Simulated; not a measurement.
# Al3Bi2As at 3 levels of theory: results, times and hardware

The system is a crystal of composition Al3Bi2As. A run at the HSE06 level (6 atoms, 4×4×4 k mesh) needed 2.0 min, on 4 threads of an Arm Neoverse V1.

Cell: 6 atoms, space group Imm2, edges of 7.505 Å, angles of 146.4°, 60° and 131.9°, 28.76 Å³ per atom. Single points with forces and stress, run with an electronic-structure code. Settings: no spin polarisation.
- PBE (plane waves to 420 eV with PAW; 8×8×8 mesh; also bands on a path): 27 s on 2 threads of an Arm Neoverse V2; gap 0.03 eV, pressure 1.5 GPa, largest force 0.045 eV/Å
- r²SCAN (plane waves to 500 eV with PAW; 6×6×6 mesh): 24 s on 2 threads of an Arm Neoverse V2; gap 0.48 eV, pressure 0.0 GPa, largest force 0.001 eV/Å
- HSE06 (plane waves to 420 eV with PAW; 4×4×4 mesh): 2.0 min on 4 threads of an Arm Neoverse V1; gap 0.67 eV, pressure −0.2 GPa, largest force 0.056 eV/Å

No ratio to PBE is drawn for r²SCAN or HSE06, since the runs differ in hardware or settings.

The HSE06 run was launched with `dft run input.yaml --threads 4 --pin off --max-ram 4608MiB --backend cpu --events-out ev --progress --plain --runs-dir out`.

Times are wall-clock times, each measured once on a shared host, where other jobs can slow it. The times of the program are those of a development build of December 2026. Gaps are read on the k mesh, which can miss the band edges. The results hold for the settings shown, and need not be converged.
